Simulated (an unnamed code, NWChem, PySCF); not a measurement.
# GeH2O2F2 at 4 levels of theory: results, times and hardware

GeH2O2F2 (SMILES [OH][Ge]([OH])([F])[F]) has 7 atoms, and is taken here as neutral and with spin multiplicity 1. A run at the MP2/def2-SVP level (98 basis functions) finished in PySCF, on 1 thread of an Arm Neoverse N1.

Neighbour distances: Ge–F 1.72 Å, Ge–O 1.73 Å, O–H 0.96 Å. Single points with forces, run with NWChem 7.3.0. Hardware for each run: 1 thread of an AMD EPYC 9R45 (Zen 5).
- HF (3-21G, 62 functions): 4.2 s; energy −2413.39759 hartree, HOMO–LUMO gap 18.05 eV, dipole 0.77 D
- B3LYP (6-31G*; Cartesian functions): 21 s; energy −2428.20427 hartree

No cost ratio is given, since the runs differ in settings.

The geometry is the same as above. Single point, run with PySCF 2.14.0. Settings: def2-SVP (98 functions), MP2 (13 frozen orbitals), on 1 thread of an Arm Neoverse N1. Result: energy −2425.69121 hartree, correlation energy −0.97110 hartree.

Neighbour distances at the start: Ge–F 1.68 Å, Ge–O 1.77 Å, O–H 1.01 Å. Geometry optimisation, computed with the unnamed code. Settings: def2-SVP (98 functions), BLYP-D4, on 2 threads of an Arm Neoverse V1. Result: energy −2427.95051 hartree, dipole 2.56 D.

The MP2/def2-SVP run was launched with `OMP_NUM_THREADS=1 python job.py`.

Each time is the wall time of a single run on a shared host, where other jobs can slow it. The unnamed code was a development build of December 2026. The results hold for the settings shown, and need not be converged.
